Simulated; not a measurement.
# BSi2H2F at 2 levels of theory: results, times and hardware

BSi2H2F has 6 atoms, and is taken here as neutral and with spin multiplicity 1. A run at the CCSD(T)/def2-TZVP level (148 basis functions) took 29 s, on 1 thread of an Intel Xeon Platinum 8488C (Sapphire Rapids).

Neighbour distances include: Si–Si 2.21 Å, B–Si 2.03 Å, B–F 1.33 Å, Si–H 1.67 to 1.72 Å. Single points, computed with an electronic-structure code. Each run used 1 thread of an Intel Xeon Platinum 8488C (Sapphire Rapids).

| Method | Basis | Energy (hartree) | Correlation energy (hartree) | HOMO–LUMO gap (eV) | Dipole (D) | Wall time | Notes |
| --- | --- | --- | --- | --- | --- | --- | --- |
| PBE0 | def2-TZVPD (181 functions) | −704.52844 | – | 3.29 | 1.13 | 6.0 s | also forces |
| CCSD(T) | def2-TZVP (148 functions) | −703.77911 | −0.62128 | – | – | 29 s | 12 frozen orbitals |

No ratio is drawn from the two times, since the runs differ in settings.

The CCSD(T)/def2-TZVP run was launched with `dft run input.yaml --threads 1 --pin off --max-ram 2610MiB --events-out events.jsonl --progress --plain --runs-dir runs`.

Each time is the wall time of a single run on a host shared with other jobs, which makes it rough. The program was a development build of December 2026, and later builds may differ in speed. Unless noted, its times include a search for a lower state from other starts. Results belong to these settings; their convergence is not shown here.
